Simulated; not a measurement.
# The cost of calculations on C2H2FK

C2H2FK (SMILES [CH][CH]F.[K]) has 6 atoms, and is taken here as neutral and with spin multiplicity 3, which need not be its ground state. A run at the r²SCAN-D4/def2-SVP level (76 basis functions) took 14 s, on 1 thread of an AMD EPYC (Zen 3). Every run below took under a minute.

Neighbour distances: C–F 1.37 Å, C–C 1.32 Å, C–H 1.06 to 1.09 Å. No bond of normal length joins C2H2F and K, which come within 3.78 Å. Single points, computed with an electronic-structure code. Settings: unrestricted. Each run used 1 thread of an AMD EPYC (Zen 3).

| Method | Basis | Energy (hartree) | Wall time | Notes |
| --- | --- | --- | --- | --- |
| r²SCAN-D4 | def2-SVP (76 functions) | −776.70150 | 14 s | no search from other starts |
| HF | STO-3G (30 functions) | −766.96310 | 1.4 s |  |

No cost ratio is given, since the runs differ in settings. ⟨S²⟩ of the unrestricted determinant reaches 2.42, against 2.00 for a pure spin state. A busy host probably lengthened the run of r²SCAN-D4/def2-SVP.

The r²SCAN-D4/def2-SVP run was launched with `dft run input.yaml --threads 1 --pin off --max-ram 2610MiB --events-out events.jsonl --progress --plain --runs-dir runs`.

Each time is the wall time of a single run on a shared host, where other jobs can slow it. The times of the program are those of a development build of December 2026. Unless noted, its times include a search for a lower state from other starts. Results belong to these settings; their convergence is not shown here.
